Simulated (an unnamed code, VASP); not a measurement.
# K8Ta8HO23: results and run times by method

The system is a supercell of composition K8Ta8HO23 with a charge of −1 per cell. A run at the HSE06 level (40 atoms, 1×1×1 shifted k mesh) finished in 10 s in the unnamed code, on one NVIDIA GB200 GPU and 8 threads of an Arm Neoverse V2.

Cell: 40 atoms, edges of 7.971 Å, angles of 90°, 12.66 Å³ per atom. Single point with forces, populations and analysis of states, computed with the unnamed code. Settings: plane waves to 420 eV with PAW; a 1×1×1 shifted k mesh; no spin polarisation; symmetry off. HSE06 took 10 s on one NVIDIA GB200 GPU and 8 threads of an Arm Neoverse V2. Result: gap 0.45 eV, largest force 0.232 eV/Å.

At one k point in this cell, the results of HSE06 may be off.

The cell is the same as above. Single point with forces, stress and fields on a grid, run with VASP 6.6.1. Settings: plane waves to 520 eV with PAW (H, K_sv, O, Ta_pv); a 1×1×1 shifted k mesh; no spin polarisation; symmetry off. PBEsol result: largest force 0.222 eV/Å.

The HSE06 run was launched with `dft run in.yaml --threads 8 --pin off --max-ram 118750MiB --runs-dir r --events-out ev --progress --plain --backend cuda --devices 0, --max-vram 170GiB`.

Times are wall-clock times, each measured once on a host shared with other jobs, which makes it rough. Other jobs may have used the GPU too. The unnamed code was a development build of December 2026, and later builds may differ in speed. Gaps lie between the cell's highest filled and lowest empty level on the k mesh. The 1×1×1 mesh is coarse, and a denser one would cost more. The results hold for the settings shown, and need not be converged.
